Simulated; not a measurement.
# The cost of calculations on PbH2O2

PbH2O2 has 5 atoms, and is taken here with a charge of −1 and with spin multiplicity 2. A run at the PBE0-D4/def2-TZVPD level (154 basis functions) finished in 2.4 s, on 4 threads of an Arm Neoverse V1. Every run below took under ten seconds.

Neighbour distances: Pb–O 2.07 to 2.09 Å, O–H 0.96 Å. Single points, run with an electronic-structure code. Settings: def2-TZVPD (154 functions); unrestricted; core potential. Hardware for each run: 4 threads of an Arm Neoverse V1.
- PBE-D4 (no search from other starts; started from an earlier run): 2.0 s; energy −344.53594 hartree
- r²SCAN-D4 (no search from other starts; started from an earlier run): 3.8 s; energy −344.67565 hartree
- PBE0-D4: 2.4 s; energy −344.49417 hartree

No ratio to PBE-D4 is drawn for r²SCAN-D4 or PBE0-D4, because of different settings or a start from an earlier run. The highest filled level lies above zero in at least one run, where the extra charge is then held only by the finite basis.

The PBE0-D4 run was launched with `dft run in.yaml --threads 4 --pin off --events-out ev --progress --plain --max-ram 3916MiB`.

Each time is the wall time of a single run on a host shared with other jobs, which makes it rough. The times of the program are those of a development build of December 2026. Unless noted, its times include a search for a lower state from other starts. Results belong to these settings; their convergence is not shown here.
